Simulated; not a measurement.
# SnGeSiH8: results and run times by method

SnGeSiH8 (SMILES [SiH3][SnH2][GeH3]) has 11 atoms, and is taken here as neutral and with spin multiplicity 1. A run at the CCSD(T)/def2-SVP level (116 basis functions) needed 9.3 s, on 2 threads of an Intel Xeon 6975P-C (Granite Rapids).

Neighbour distances include: Sn–Ge 2.62 Å, Sn–Si 2.59 Å, Sn–H 1.73 Å, Ge–H 1.55 Å. Single points, computed with an electronic-structure code. Settings: core potential. Each one ran with 2 threads of an Intel Xeon 6975P-C (Granite Rapids).
- PBE0 (def2-TZVPD, 225 functions; also forces): 5.7 s; energy −2585.21590 hartree, HOMO–LUMO gap 6.96 eV, dipole 0.16 D
- MP2 (def2-TZVPP, 252 functions; 18 frozen orbitals): 4.8 s; energy −2583.03992 hartree, correlation energy −0.73187 hartree
- CCSD(T) (def2-SVP, 116 functions; 18 frozen orbitals): 9.3 s; energy −2582.46072 hartree, correlation energy −0.52894 hartree

No ratio to PBE0/def2-TZVPD is drawn for MP2/def2-TZVPP or CCSD(T)/def2-SVP, since the runs differ in settings.

Another geometry was used too. Neighbour distances include: Sn–Ge 2.57 Å, Sn–Si 2.53 Å, Sn–H 1.69 Å, Ge–H 1.49 to 1.50 Å. Single point, run with an electronic-structure code. Settings: def2-SVP (116 functions); no search from other starts; core potential. r²SCAN-D4 took 1.1 s on 2 threads of an Intel Xeon 6975P-C (Granite Rapids). Result: energy −2585.26797 hartree, HOMO–LUMO gap 6.14 eV.

The CCSD(T)/def2-SVP run was launched with `dft run input.yaml --threads 2 --pin off --max-ram 4350MiB --events-out events.jsonl --progress --plain --runs-dir runs`.

Times are wall-clock times, each measured once on a host shared with other jobs, which makes it rough. The times of the program are those of a development build of December 2026. Unless noted, its times include a search for a lower state from other starts. Results belong to these settings; their convergence is not shown here.
